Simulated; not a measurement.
# W16CS32O at 3 levels of theory: results, times and hardware

The system is a slab of composition W16CS32O. A run at the HSE06-D3(BJ) level (50 atoms, 1×1×1 k mesh) needed 8.2 s, on one NVIDIA H100 GPU and 4 threads of an AMD EPYC 7R13 (Zen 3). Every run below took under ten seconds.

Cell: 50 atoms, edges of 12.612, 12.612 and 18.640 Å, angles of 90°, 90° and 120°. Single points, computed with an electronic-structure code. Settings: a 1×1×1 k mesh; no spin polarisation. Each one ran with one NVIDIA H100 GPU and 4 threads of an AMD EPYC 7R13 (Zen 3).

| Method | Basis | Gap (eV) | Largest force (eV/Å) | Wall time | Notes |
| --- | --- | --- | --- | --- | --- |
| PBE | PAW, 420 eV | 2.42 | 0.103 | 3.1 s | also forces |
| r²SCAN | PAW, 500 eV | 2.57 | 1.069 | 4.4 s | also forces |
| HSE06-D3(BJ) | PAW, 420 eV | 3.06 | – | 8.2 s |  |

No ratio to PBE is drawn for r²SCAN or HSE06-D3(BJ), since the runs differ in settings. The gap is 0.64 eV wider with HSE06-D3(BJ) than with PBE.

Each time is the wall time of a single run on a host shared with other jobs, which makes it rough. Other jobs may have used the GPU too. The times of the program are those of a development build of December 2026. Gaps lie between the cell's highest filled and lowest empty level on the k mesh. The results hold for the settings shown, and need not be converged.
